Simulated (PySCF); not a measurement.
# How long does TPSS take for SmN2H4?

SmN2H4 has 7 atoms, and is taken here with a charge of +1 and with spin multiplicity 1. A run at the TPSS level (81 basis functions) finished in 9.2 s in PySCF, on 2 threads of an Arm Neoverse N1, building on an earlier run. Every run below took under ten seconds.

Neighbour distances: Sm–N 2.12 Å, Sm–H 2.82 Å, N–H 1.02 Å. Single points with forces, run with PySCF 2.14.0. Settings: Sm lcecp-1-SVP with ECP51, N def2-SVP, H def2-SVP (81 functions); density fitting; 5 f electrons in the core, outside the multiplicity; started from an earlier run. Each run used 2 threads of an Arm Neoverse N1.
- revPBE: 6.3 s; energy −146.38845 hartree, HOMO–LUMO gap 3.17 eV
- TPSS: 9.2 s; energy −146.39990 hartree, HOMO–LUMO gap 3.38 eV

No ratio is drawn from the two times, because of a start from an earlier run.

The TPSS run was launched with `OMP_NUM_THREADS=2 python run.py`.

Times are wall-clock times, each measured once on a shared host, where other jobs can slow it. Results belong to these settings; their convergence is not shown here.
